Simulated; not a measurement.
# GaBSiH3OF at 4 levels of theory: results, times and hardware

GaBSiH3OF has 8 atoms, and is taken here as neutral and with spin multiplicity 1. A run at the CCSD(T)/def2-SVP level (107 basis functions) finished in 5.4 s, on 2 threads of an Intel Xeon 6975P-C (Granite Rapids). Every run below took under ten seconds.

Neighbour distances include: Ga–O 1.91 Å, Si–F 1.69 Å, B–Si 2.04 Å, B–O 1.33 Å. Single points, computed with an electronic-structure code. Hardware for each run: 2 threads of an Intel Xeon 6975P-C (Granite Rapids).

| Method | Basis | Energy (hartree) | Correlation energy (hartree) | HOMO–LUMO gap (eV) | Dipole (D) | Wall time | Notes |
| --- | --- | --- | --- | --- | --- | --- | --- |
| PBE0 | def2-TZVPD (241 functions) | −2415.69960 | – | 5.30 | 0.58 | 6.0 s | also forces |
| MP2 | def2-TZVPP (225 functions) | −2414.04882 | −0.90368 | – | – | 3.6 s | 17 frozen orbitals |
| CCSD(T) | def2-SVP (107 functions) | −2413.33121 | −0.78697 | – | – | 5.4 s | 17 frozen orbitals |

No ratio to PBE0/def2-TZVPD is drawn for MP2/def2-TZVPP or CCSD(T)/def2-SVP, since the runs differ in settings.

Another geometry was used too. Neighbour distances include: Ga–O 1.87 Å, Si–F 1.70 Å, B–Si 1.98 Å, B–O 1.32 Å. Single point, run with an electronic-structure code. Settings: def2-SVP (107 functions); no search from other starts. r²SCAN-D4 took 1.2 s on 2 threads of an Intel Xeon 6975P-C (Granite Rapids). Result: energy −2415.55601 hartree, HOMO–LUMO gap 3.82 eV.

The CCSD(T)/def2-SVP run was launched with `dft run input.yaml --threads 2 --pin off --max-ram 4350MiB --events-out events.jsonl --progress --plain --runs-dir runs`.

Times are wall-clock times, each measured once on a host shared with other jobs, which makes it rough. The program was a development build of December 2026, and later builds may differ in speed. Unless noted, its times include a search for a lower state from other starts. Results belong to these settings; their convergence is not shown here.
